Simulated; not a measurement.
What PBE and CCSD(T) cost for CH6GeOTe

CH6GeOTe (SMILES OC[Te][GeH3]) has 10 atoms, and is taken here as neutral and with spin multiplicity 1. A run at the CCSD(T)/def2-TZVPP level (244 basis functions) took 2.2 min, on 4 threads of an AMD EPYC 9R45 (Zen 5). Every run below took under five minutes.

Neighbour distances include: Ge–Te 2.55 Å, C–Te 2.19 Å, C–O 1.39 Å, Ge–H 1.53 to 1.54 Å. Single points, run with an electronic-structure code. Settings: core potential. Each one ran with 4 threads of an AMD EPYC 9R45 (Zen 5).

Method     Basis                       Energy (hartree)  Correlation energy (hartree)  HOMO–LUMO gap (eV)  Dipole (D)  Wall time  Notes
PBE-D4     def2-TZVPP (244 functions)  −2461.56349       –                             3.56                1.31        1.6 s      also forces
r²SCAN-D4  def2-TZVPP (244 functions)  −2462.05177       –                             3.99                1.42        2.4 s      also forces
PBE0-D4    def2-TZVPP (244 functions)  −2461.64199       –                             5.38                –           1.7 s
ωB97M-V    def2-TZVPP (244 functions)  −2461.81345       –                             9.20                1.48        6.0 s      also forces
ωB97X-V    def2-TZVPP (244 functions)  −2461.77162       –                             9.51                –           4.3 s
B2PLYP     def2-TZVPP (244 functions)  −2461.37947       –                             –                   –           3.5 s      15 frozen orbitals
MP2        def2-QZVPP (465 functions)  −2460.28898       −1.60225                      –                   –           13 s       15 frozen orbitals
CCSD(T)    def2-TZVPP (244 functions)  −2459.82137       −1.18429                      –                   –           2.2 min    15 frozen orbitals

On like hardware and at like settings, r²SCAN-D4/def2-TZVPP took about 1.5 times as long as PBE-D4/def2-TZVPP, and ωB97M-V/def2-TZVPP about 3.9 times. No ratio to PBE-D4/def2-TZVPP is drawn for the other higher levels, since the runs differ in settings.

The CCSD(T)/def2-TZVPP run was launched with:
    dft run in.yaml --threads 4 --pin off --events-out ev --progress --plain --max-ram 10444MiB

Times are wall-clock times, each measured once on a host shared with other jobs, which makes it rough. The times of the program are those of a development build of December 2026. Unless noted, its times include a search for a lower state from other starts. The results hold for the settings shown, and need not be converged.
